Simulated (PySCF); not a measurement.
# How long does PBE0 take for C3H4F2O2?

C3H4F2O2 (SMILES COC1(F)OC1F) has 11 atoms, and is taken here as neutral and with spin multiplicity 1. An NMR calculation at the PBE0/pcSseg-1 level (139 basis functions) took 21 s in PySCF, on 1 thread of an Arm Neoverse N1. Every run below took under a minute.

Neighbour distances: C–F 1.34 to 1.36 Å, C–O 1.31 to 1.49 Å, C–C 1.48 Å, C–H 1.10 to 1.27 Å. TDDFT calculation with polarisability, run with PySCF 2.14.0 (with in-house routines). Settings: def2-SVPD (184 functions); density fitting. CAM-B3LYP (5 singlets and 2 triplets) took 44 s on 1 thread of an Arm Neoverse N1. Result: lowest singlet excitation 8.10 eV, HOMO–LUMO gap 11.46 eV.

The geometry is the same as above. NMR calculation with field gradients, run with PySCF 2.14.0 (with in-house routines). Settings: pcSseg-1 (139 functions); density fitting. PBE0 took 21 s on 1 thread of an Arm Neoverse N1. Result: mean C shielding 87.9 ppm, mean H shielding 24.26 ppm, HOMO–LUMO gap 9.61 eV.

Each time is the wall time of a single run on a host shared with other jobs, which makes it rough. Results belong to these settings; their convergence is not shown here.
